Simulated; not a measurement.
# How long does r²SCAN take for CH6BO?

CH6BO has 9 atoms, and is taken here with a charge of −1 and with spin multiplicity 1. A run at the r²SCAN-D4/def2-SVPD level (111 basis functions) finished in 1.3 s, on 2 threads of an Arm Neoverse V1. Every run below took under ten seconds.

Neighbour distances: B–C 1.48 Å, O–H 0.96 Å, C–H 1.09 Å, B–H 1.20 Å. No bond of normal length joins CH4B, HO and H, which come within 1.26 Å. Single points, computed with an electronic-structure code. Each one ran with 2 threads of an Arm Neoverse V1.

| Method | Basis | Energy (hartree) | Wall time | Notes |
| --- | --- | --- | --- | --- |
| r²SCAN-D4 | def2-SVPD (111 functions) | −141.59181 | 1.3 s | no search from other starts |
| HF | STO-3G (21 functions) | −138.85269 | 0.08 s |  |

No cost ratio is given, since the runs differ in settings.

The r²SCAN-D4/def2-SVPD run was launched with `dft run input.yaml --threads 2 --pin off --max-ram 4350MiB --events-out events.jsonl --progress --plain --runs-dir runs`.

Each time is the wall time of a single run on a shared host, where other jobs can slow it. The program was a development build of December 2026, and later builds may differ in speed. Unless noted, its times include a search for a lower state from other starts. Results belong to these settings; their convergence is not shown here.
